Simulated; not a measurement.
# The cost of calculations on CH7AlS

CH7AlS (SMILES C[SH+][AlH3-]) has 10 atoms, and is taken here as neutral and with spin multiplicity 1. A run at the CCSD(T)/def2-TZVP level (147 basis functions) needed 14 s, on 2 threads of an Intel Xeon Platinum 8488C (Sapphire Rapids). Every run below took under a minute.

Neighbour distances include: Al–S 2.51 Å, C–S 1.82 Å, S–H 1.35 Å, Al–H 1.60 to 1.61 Å. Single points, run with an electronic-structure code. Hardware for each run: 2 threads of an Intel Xeon Platinum 8488C (Sapphire Rapids).

| Method | Basis | Energy (hartree) | Correlation energy (hartree) | HOMO–LUMO gap (eV) | Dipole (D) | Wall time | Notes |
| --- | --- | --- | --- | --- | --- | --- | --- |
| PBE0 | def2-TZVPD (189 functions) | −682.64540 | – | 6.89 | 4.33 | 5.1 s | also forces |
| CCSD(T) | def2-TZVP (147 functions) | −681.93120 | −0.52019 | – | – | 14 s | 11 frozen orbitals |

No cost ratio is given, since the runs differ in settings.

Another geometry was used too. Neighbour distances include: Al–S 2.46 Å, C–S 1.81 Å, S–H 1.34 Å, Al–H 1.56 to 1.58 Å. Single point, run with an electronic-structure code. Settings: def2-SVP (85 functions); no search from other starts. r²SCAN-D4 took 1.4 s on 2 threads of an Intel Xeon Platinum 8488C (Sapphire Rapids). Result: energy −682.59655 hartree.

The CCSD(T)/def2-TZVP run was launched with `dft run input.yaml --threads 2 --pin off --max-ram 4350MiB --events-out events.jsonl --progress --plain --runs-dir runs`.

Times are wall-clock times, each measured once on a host shared with other jobs, which makes it rough. The times of the program are those of a development build of December 2026. Unless noted, its times include a search for a lower state from other starts. The results hold for the settings shown, and need not be converged.
